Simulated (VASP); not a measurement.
NaSnCPO7 at 2 levels of theory: results, times and hardware

The system is a periodic cell of composition NaSnCPO7. A run at the r²SCAN level (22 atoms, 4×3×3 k mesh) finished in 2.0 h in VASP, with 1 MPI rank on an Intel Xeon Platinum 8259CL (Cascade Lake).

Cell: 22 atoms, space group P2_1/m, edges of 5.332, 6.588 and 8.793 Å, angles of 90°, 91.7° and 90°, 14.03 Å³ per atom. Single points with forces, stress and field gradients, run with VASP 6.6.1. Settings: a 4×3×3 k mesh; no spin polarisation.

Method  Basis                               Gap (eV)  Pressure (GPa)  Largest force (eV/Å)  Wall time  Hardware
PBE     PAW (C, Na_pv, O, P, Sn_d), 520 eV  3.10      0.3             0.165                 8.7 min    1 MPI rank, Intel Xeon Platinum 8488C (Sapphire Rapids)
r²SCAN  PAW (C, Na_sv, O, P, Sn_d), 970 eV  3.75      −4.6            0.569                 2.0 h      1 MPI rank, Intel Xeon Platinum 8259CL (Cascade Lake)

No ratio is drawn from the two times, since the runs differ in hardware and settings. The time of r²SCAN includes a first step with PBE, which took 28 min.

Each step of the r²SCAN run was launched with:
    mpirun -np 1 vasp_std > vasp.out

Times are wall-clock times, each measured once on a host shared with other jobs, which makes it rough. Gaps are read on the k mesh, which can miss the band edges. Results belong to these settings; their convergence is not shown here.
